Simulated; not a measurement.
The cost of calculations on Nb2MoS6

The system is a crystal of composition Nb2MoS6. A run at the r²SCAN level (9 atoms, 12×12×6 k mesh) finished in 9.9 min, on 1 thread of an AMD EPYC 7R43 (Zen 3).

Cell: 9 atoms, space group P-31m, edges of 5.743, 5.743 and 6.670 Å, angles of 90°, 90° and 120°, 21.17 Å³ per atom. Single points with forces, stress, bands on a path, DOS, Bader charges, populations and fields on a grid, computed with an electronic-structure code. Settings: a 12×12×6 k mesh; no spin polarisation. Hardware for each run: 1 thread of an AMD EPYC 7R43 (Zen 3).

Method  Basis        Gap (eV)  Pressure (GPa)  Largest force (eV/Å)  Wall time
PBE     PAW, 420 eV  none      0.0             0.002                 6.6 min
r²SCAN  PAW, 500 eV  none      −0.7            0.189                 9.9 min

No cost ratio is given, since the runs differ in settings.

The r²SCAN run was launched with:
    dft run input.yaml --threads 1 --pin off --max-ram 2560MiB --backend cpu --events-out ev --progress --plain --runs-dir out

Times are wall-clock times, each measured once on a host shared with other jobs, which makes it rough. The times of the program are those of a development build of December 2026. Results belong to these settings; their convergence is not shown here.
